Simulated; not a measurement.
# What HF and r²SCAN cost for C2H6BrSn

C2H6BrSn has 10 atoms, and is taken here with a charge of +1 and with spin multiplicity 1. A run at the r²SCAN-D4/def2-SVP level (116 basis functions) needed 2.2 s, on 2 threads of an Arm Neoverse V2.

Neighbour distances: Sn–Br 2.45 Å, C–C 1.34 Å, Sn–H 1.73 Å, C–H 1.08 Å. No bond of normal length joins C2H4 and SnH2Br, which come within 2.79 Å. Single points, run with an electronic-structure code. Each one ran with 2 threads of an Arm Neoverse V2.

| Method | Basis | Energy (hartree) | Wall time | Notes |
| --- | --- | --- | --- | --- |
| r²SCAN-D4 | def2-SVP (116 functions) | −2867.64069 | 2.2 s | no search from other starts; core potential |
| HF | STO-3G (61 functions) | −8586.10182 | 0.54 s |  |

No cost ratio is given, since the runs differ in settings.

The r²SCAN-D4/def2-SVP run was launched with `dft run input.yaml --threads 2 --pin off --max-ram 4350MiB --events-out events.jsonl --progress --plain --runs-dir runs`.

Times are wall-clock times, each measured once on a shared host, where other jobs can slow it. The times of the program are those of a development build of December 2026. Unless noted, its times include a search for a lower state from other starts. The results hold for the settings shown, and need not be converged.
